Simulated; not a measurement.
What PBE and CCSD(T) cost for CH4BNS

CH4BNS has 8 atoms, and is taken here as neutral and with spin multiplicity 1. A run at the CCSD(T)/def2-TZVPP level (191 basis functions) needed 56 s, on 2 threads of an Arm Neoverse V1. Every run below took under a minute.

Neighbour distances include: N–S 1.63 Å, C–N 1.32 Å, B–C 1.51 Å, N–H 1.02 Å. Single points, computed with an electronic-structure code. Settings: def2-TZVPP (191 functions). Each run used 2 threads of an Arm Neoverse V1.

Method     Energy (hartree)  Correlation energy (hartree)  HOMO–LUMO gap (eV)  Wall time  Notes
PBE-D4     −517.98792        –                             –                   2.1 s
r²SCAN-D4  −518.21037        –                             –                   4.6 s
B3LYP-D4   −518.34592        –                             –                   3.1 s
PBE0-D4    −518.02192        –                             3.61                2.8 s
ωB97M-V    −518.22400        –                             –                   9.5 s
CCSD(T)    −517.56656        −0.72096                      –                   56 s       8 frozen orbitals

On like hardware and at like settings, r²SCAN-D4 took about 2.1 times as long as PBE-D4, ωB97M-V about 4.4 times and CCSD(T) about 26 times.

The CCSD(T) run was launched with:
    dft run in.yaml --threads 2 --pin off --events-out ev --progress --plain --max-ram 4352MiB

Times are wall-clock times, each measured once on a shared host, where other jobs can slow it. The times of the program are those of a development build of December 2026. Unless noted, its times include a search for a lower state from other starts. The results hold for the settings shown, and need not be converged.
